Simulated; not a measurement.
B4H2 at 5 levels of theory: results, times and hardware

B4H2 has 6 atoms, and is taken here with a charge of −1 and with spin multiplicity 2. A run at the PBE0-D4/def2-TZVPD level (166 basis functions) needed 3.6 s, on 4 threads of an Arm Neoverse V2, building on an earlier run. Every run below took under a minute.

Neighbour distances: B–B 1.52 to 1.54 Å, B–H 1.19 Å. Single points, computed with an electronic-structure code. Settings: def2-TZVPD (166 functions); unrestricted; no search from other starts; started from an earlier run. Each run used 4 threads of an Arm Neoverse V2.

Method        Energy (hartree)  Wall time  Notes
PBE-D4        −100.32088        19 s       also forces
r²SCAN-D4     −100.41546        40 s
CAM-B3LYP-D4  −100.39677        8.5 s
LC-ωPBE       −100.35425        17 s
PBE0-D4       −100.33169        3.6 s

No ratio to PBE-D4 is drawn for the higher levels, since the runs differ in settings. The highest filled level lies above zero in at least one run, where the extra charge is then held only by the finite basis. ⟨S²⟩ of the unrestricted determinant reaches 1.68, against 0.75 for a pure spin state.

The PBE0-D4 run was launched with:
    dft run in.yaml --threads 4 --pin off --events-out ev --progress --plain --max-ram 3916MiB

Each time is the wall time of a single run on a host shared with other jobs, which makes it rough. The times of the program are those of a development build of December 2026. Results belong to these settings; their convergence is not shown here.
